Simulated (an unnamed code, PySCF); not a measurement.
The cost of calculations on C4H8O

C4H8O (SMILES OC1CCC1) has 13 atoms, and is taken here as neutral and with spin multiplicity 1. A run at the CCSD(T)/def2-TZVPP level (267 basis functions) took 2.6 min in the unnamed code, on 4 threads of an Arm Neoverse V2.

Neighbour distances: C–O 1.40 Å, C–C 1.53 to 1.54 Å, O–H 0.96 Å, C–H 1.09 to 1.10 Å. Single points, run with the unnamed code. Each one ran with 4 threads of an Arm Neoverse V2.

Method        Basis                       Energy (hartree)  Correlation energy (hartree)  HOMO–LUMO gap (eV)  Dipole (D)  Wall time  Notes
BLYP-D4       def2-TZVPP (267 functions)  −232.43655        –                             6.09                –           1.9 s
revPBE-D4     def2-TZVPP (267 functions)  −232.48116        –                             6.21                –           1.8 s
B97M-V        def2-TZVPP (267 functions)  −232.50507        –                             6.94                –           7.5 s
r²SCAN-D4     def2-TZVPP (267 functions)  −232.38832        –                             7.28                1.43        3.8 s      also forces
CAM-B3LYP-D4  def2-TZVPP (267 functions)  −232.41430        –                             10.87               –           2.5 s
HSE06-D4      def2-TZVPP (267 functions)  −232.24597        –                             7.87                –           2.4 s
PBE0-D4       def2-TZVPP (267 functions)  −232.25972        –                             8.64                –           2.2 s
B2PLYP        def2-TZVPP (267 functions)  −232.32277        –                             –                   –           4.2 s      5 frozen orbitals
MP2           def2-QZVPP (525 functions)  −232.04311        −0.98474                      –                   –           24 s       5 frozen orbitals
RPA@PBE       def2-TZVPP (267 functions)  −232.49801        −1.49837                      –                   –           4.6 s      5 frozen orbitals
CCSD(T)       def2-TZVPP (267 functions)  −232.04814        −1.00050                      –                   –           2.6 min    5 frozen orbitals

At the same numerical settings on the same kind of machine, B2PLYP/def2-TZVPP took about 2.3 times as long as BLYP-D4/def2-TZVPP, RPA@PBE/def2-TZVPP about 2.5 times and CCSD(T)/def2-TZVPP about 83 times. No ratio to BLYP-D4/def2-TZVPP is drawn for r²SCAN-D4/def2-TZVPP or MP2/def2-QZVPP, since the runs differ in settings.

Another geometry was used too. Neighbour distances: C–O 1.40 Å, C–C 1.54 Å, O–H 0.96 Å, C–H 1.09 to 1.10 Å. Single points, run with PySCF 2.14.0. Settings: 6-31G* (86 functions). Each run used 1 thread of an Intel Xeon at 2.7 GHz.

Method   Energy (hartree)  Correlation energy (hartree)  HOMO–LUMO gap (eV)  Dipole (D)  Notes
PBE      −232.11517        –                             6.87                1.40
r²SCAN   −232.27420        –                             7.81                1.47
B3LYP    −232.41814        –                             8.96                1.47
B2PLYP   −232.14586        –                             –                   –           5 frozen orbitals
CCSD(T)  −231.70628        −0.75898                      –                   –           5 frozen orbitals

The CCSD(T)/def2-TZVPP run was launched with:
    dft run in.yaml --threads 4 --pin off --events-out ev --progress --plain --max-ram 10444MiB

Each time is the wall time of a single run on a host shared with other jobs, which makes it rough. The times of the unnamed code are those of a development build of December 2026. Unless noted, its times include a search for a lower state from other starts. Results belong to these settings; their convergence is not shown here.
